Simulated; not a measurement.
# How long does CCSD(T) take for CHSSe?

CHSSe (SMILES [SH+]=C=[Se]) has 4 atoms, and is taken here with a charge of +1 and with spin multiplicity 1. A run at the CCSD(T)/def2-TZVPP level (135 basis functions) took 6.5 s, on 2 threads of an Intel Xeon 6975P-C (Granite Rapids). Every run below took under ten seconds.

Neighbour distances: C–Se 1.64 Å, C–S 1.63 Å, S–H 1.36 Å. Single points, computed with an electronic-structure code. Settings: def2-TZVPP (135 functions). Each one ran with 2 threads of an Intel Xeon 6975P-C (Granite Rapids).
- PBE-D4: 0.95 s; energy −2837.57478 hartree
- r²SCAN-D4: 1.9 s; energy −2838.08224 hartree
- B3LYP-D4: 1.7 s; energy −2838.19720 hartree
- PBE0-D4: 1.4 s; energy −2837.67004 hartree, HOMO–LUMO gap 4.68 eV
- ωB97M-V: 4.6 s; energy −2837.96642 hartree
- CCSD(T) (15 frozen orbitals): 6.5 s; energy −2836.15118 hartree, correlation energy −0.63423 hartree

On like hardware and at like settings, ωB97M-V took about 2.4 times as long as r²SCAN-D4, and CCSD(T) about 3.4 times.

The CCSD(T) run was launched with `dft run in.yaml --threads 2 --pin off --events-out ev --progress --plain --max-ram 4352MiB`.

Times are wall-clock times, each measured once on a shared host, where other jobs can slow it. The program was a development build of December 2026, and later builds may differ in speed. Unless noted, its times include a search for a lower state from other starts. The results hold for the settings shown, and need not be converged.
